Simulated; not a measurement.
# How long does r²SCAN take for K2SiAs2?

The system is a crystal of composition K2SiAs2. A relaxation of cell and atoms at the r²SCAN+rVV10 level (10 atoms, 4×4×6 k mesh) took 3.0 min, on 4 threads of an Arm Neoverse V1. Every run below took under five minutes.

Starting cell: 10 atoms, space group Cmcm, edges of 8.981, 8.981 and 5.034 Å, angles of 90°, 90° and 138.5°, 26.89 Å³ per atom. Relaxation of cell and atoms, computed with an electronic-structure code. Further output: fields on a grid. Settings: plane waves to 500 eV with PAW; a 4×4×6 k mesh; no spin polarisation. r²SCAN+rVV10 took 3.0 min on 4 threads of an Arm Neoverse V1. Result: relaxed volume 27.15 Å³/atom, gap 0.20 eV.

Starting cell: 10 atoms, space group Cmcm, edges of 8.080, 8.080 and 5.929 Å, angles of 90°, 90° and 129.9°, 29.69 Å³ per atom. Relaxation of cell and atoms, computed with an electronic-structure code. Settings: plane waves to 420 eV with PAW; a 4×4×4 k mesh; no spin polarisation. PBEsol took 1.8 min on 4 threads of an Arm Neoverse V1. Result: relaxed volume 26.89 Å³/atom, no gap.

The r²SCAN+rVV10 run was launched with `dft run input.yaml --threads 4 --pin off --max-ram 4608MiB --backend cpu --events-out ev --progress --plain --runs-dir out`.

Times are wall-clock times, each measured once on a host shared with other jobs, which makes it rough. The program was a development build of December 2026, and later builds may differ in speed. Gaps are read on the k mesh, which can miss the band edges. The results hold for the settings shown, and need not be converged.
